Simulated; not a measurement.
# CH4FO3V at 11 levels of theory: results, times and hardware

CH4FO3V (SMILES C[O][V](=[O])([OH])[F]) has 10 atoms, and is taken here as neutral and with spin multiplicity 1. A run at the CCSD(T)/def2-TZVPP level (275 basis functions) took 9.5 s, on one NVIDIA H100 GPU and 2 threads of an AMD EPYC 7R13 (Zen 3).

Neighbour distances include: V–F 1.74 Å, V–O 1.56 to 1.76 Å, C–O 1.40 Å, O–H 0.96 Å. Single points, run with an electronic-structure code. Hardware for each run: one NVIDIA H100 GPU and 2 threads of an AMD EPYC 7R13 (Zen 3).

| Method | Basis | Energy (hartree) | Correlation energy (hartree) | HOMO–LUMO gap (eV) | Dipole (D) | Wall time | Notes |
| --- | --- | --- | --- | --- | --- | --- | --- |
| LDA | def2-TZVPP (275 functions) | −1305.68879 | – | 4.11 | – | 4.5 s |  |
| BLYP-D4 | def2-TZVPP (275 functions) | −1310.42321 | – | 4.17 | – | 3.5 s |  |
| B97M-V | def2-TZVPP (275 functions) | −1310.05481 | – | 4.59 | – | 4.8 s |  |
| r²SCAN-D4 | def2-TZVPP (275 functions) | −1310.21311 | – | 4.51 | 2.69 | 3.2 s | also forces |
| BHLYP-D4 | def2-TZVPP (275 functions) | −1310.11162 | – | 9.09 | – | 4.0 s |  |
| HSE06-D4 | def2-TZVPP (275 functions) | −1309.75625 | – | 5.79 | – | 6.0 s |  |
| PBE0-D4 | def2-TZVPP (275 functions) | −1309.78038 | – | 6.58 | – | 4.7 s |  |
| B2PLYP | def2-TZVPP (275 functions) | −1310.01242 | – | – | – | 3.9 s | 10 frozen orbitals |
| MP2 | def2-QZVPP (498 functions) | −1309.26386 | −1.92958 | – | – | 7.5 s | 10 frozen orbitals |
| RPA@PBE | def2-TZVPP (275 functions) | −1309.77253 | −2.61102 | – | – | 6.5 s | 10 frozen orbitals |
| CCSD(T) | def2-TZVPP (275 functions) | −1309.12070 | −1.82070 | – | – | 9.5 s | 10 frozen orbitals |

No ratio to LDA/def2-TZVPP is drawn for the higher levels, because of different settings or a GPU on a shared host.

The CCSD(T)/def2-TZVPP run was launched with `dft run in.yaml --threads 2 --pin off --events-out ev --progress --plain --max-ram 32768MiB --backend cuda --devices 0, --max-vram 18GiB`.

Times are wall-clock times, each measured once on a host shared with other jobs, which makes it rough. Other jobs may have used the GPU too. The times of the program are those of a development build of December 2026. Unless noted, its times include a search for a lower state from other starts. Results belong to these settings; their convergence is not shown here.
